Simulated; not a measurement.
# C11H13ClZr: results and run times by method

C11H13ClZr (SMILES [CH3][Zr]12345678([Cl])([CH]9[CH]1[CH]2[CH]3[CH]94)[CH]1[CH]5[CH]6[CH]7[CH]18) has 26 atoms, and is taken here as neutral and with spin multiplicity 1. A run at the CCSD(T)/def2-TZVPP level (621 basis functions) needed 1.9 min, on one NVIDIA H100 GPU and 11 threads of an AMD EPYC 7R13 (Zen 3). Every run below took under five minutes.

Neighbour distances: Zr–Cl 2.42 Å, Zr–C 2.27 to 2.54 Å, C–C 1.41 to 1.42 Å, C–H 1.08 to 1.10 Å. Single points, run with an electronic-structure code. Settings: core potential. Each one ran with one NVIDIA H100 GPU and 11 threads of an AMD EPYC 7R13 (Zen 3).

| Method | Basis | Energy (hartree) | Correlation energy (hartree) | HOMO–LUMO gap (eV) | Dipole (D) | Wall time | Notes |
| --- | --- | --- | --- | --- | --- | --- | --- |
| LDA | def2-TZVPP (621 functions) | −929.03484 | – | 3.50 | – | 5.5 s |  |
| BLYP-D4 | def2-TZVPP (621 functions) | −934.36875 | – | 3.54 | – | 3.7 s |  |
| B97M-V | def2-TZVPP (621 functions) | −934.50453 | – | 4.02 | – | 5.5 s |  |
| r²SCAN-D4 | def2-TZVPP (621 functions) | −934.32971 | – | 3.94 | 3.33 | 6.0 s | also forces |
| BHLYP-D4 | def2-TZVPP (621 functions) | −934.23435 | – | 7.36 | – | 4.2 s |  |
| HSE06-D4 | def2-TZVPP (621 functions) | −933.88533 | – | 4.72 | – | 6.0 s |  |
| PBE0-D4 | def2-TZVPP (621 functions) | −933.92127 | – | 5.49 | – | 3.6 s |  |
| B2PLYP | def2-TZVPP (621 functions) | −933.97019 | – | – | – | 6.0 s | 16 frozen orbitals |
| MP2 | def2-QZVPP (1168 functions) | −933.04451 | −2.57381 | – | – | 11 s | 16 frozen orbitals |
| RPA@PBE | def2-TZVPP (621 functions) | −934.03963 | −3.73087 | – | – | 8.0 s | 16 frozen orbitals |
| CCSD(T) | def2-TZVPP (621 functions) | −932.99208 | −2.55482 | – | – | 1.9 min | 16 frozen orbitals |

No ratio to LDA/def2-TZVPP is drawn for the higher levels, because of different settings or a GPU on a shared host.

The CCSD(T)/def2-TZVPP run was launched with `dft run in.yaml --threads 11 --pin off --events-out ev --progress --plain --max-ram 174080MiB --backend cuda --devices 0, --max-vram 75GiB`.

Times are wall-clock times, each measured once on a shared host, where other jobs can slow it. The times of the program are those of a development build of December 2026. Unless noted, its times include a search for a lower state from other starts. Results belong to these settings; their convergence is not shown here.
